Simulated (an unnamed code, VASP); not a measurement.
How long does HSE06 take for Mo2S4?

The system is a sheet of composition Mo2S4. A run at the HSE06 level (6 atoms, 6×6×1 k mesh) took 44 s in the unnamed code, on 4 threads of an Arm Neoverse N1.

Cell: 6 atoms, edges of 3.160, 3.160 and 25.280 Å, angles of 90°, 90° and 120°. Single points, computed with the unnamed code. Settings: no spin polarisation. Each one ran with 4 threads of an Arm Neoverse N1.

Method  Basis        k mesh   Gap (eV)  Wall time  Notes
PBE     PAW, 420 eV  12×12×1  1.20      7.3 s
r²SCAN  PAW, 500 eV  12×12×1  1.31      18 s       also fields on a grid
HSE06   PAW, 420 eV  6×6×1    1.72      44 s

No ratio to PBE is drawn for r²SCAN or HSE06, since the runs differ in settings.

Another structure of this composition, at the start: 6 atoms, edges of 3.160, 3.160 and 24.320 Å, angles of 90°, 90° and 120°. Relaxations of the atoms and part of the cell, run with the unnamed code. Settings: a 12×12×1 k mesh; no spin polarisation.

Method        Basis        Gap (eV)  Wall time  Hardware
PBE-D3(BJ)    PAW, 420 eV  1.21      11 s       4 threads, Intel Xeon 6975P-C (Granite Rapids)
r²SCAN+rVV10  PAW, 500 eV  1.31      95 s       4 threads, Intel Xeon Platinum 8259CL (Cascade Lake)

No cost ratio is given, since the runs differ in hardware and settings.

Another structure of this composition: 6 atoms, edges of 3.160, 3.160 and 27.730 Å, angles of 90°, 90° and 120°. Single points with forces and stress, computed with VASP 6.6.1. Hardware for each run: 1 MPI rank on an Intel Xeon.

Method      Basis                   k mesh   Gap (eV)  Largest force (eV/Å)  Notes
LDA+SOC     PAW (Mo_sv, S), 400 eV  12×12×1  –         0.481                 noncollinear spin; also populations
r²SCAN+SOC  PAW (Mo_sv, S), 440 eV  12×12×1  –         0.093                 noncollinear spin; also populations
HSE06       PAW (Mo_sv, S), 400 eV  6×6×1    2.05      0.465                 no spin polarisation

Starting cell: 6 atoms, edges of 3.160, 3.160 and 24.320 Å, angles of 90°, 90° and 120°. Relaxation of the atoms, run with the unnamed code. Settings: plane waves to 420 eV with PAW; a 6×6×1 k mesh; no spin polarisation. HSE06-D3(BJ) took 73 s on 4 threads of an Intel Xeon 6975P-C (Granite Rapids). Result: gap 1.47 eV.

The HSE06 (unnamed code) run was launched with:
    dft run input.yaml --threads 4 --pin off --max-ram 11264MiB --backend cpu --events-out ev --progress --plain --runs-dir out

Each time is the wall time of a single run on a host shared with other jobs, which makes it rough. The times of the unnamed code are those of a development build of December 2026. Gaps are read on the k mesh, which can miss the band edges. The results hold for the settings shown, and need not be converged.
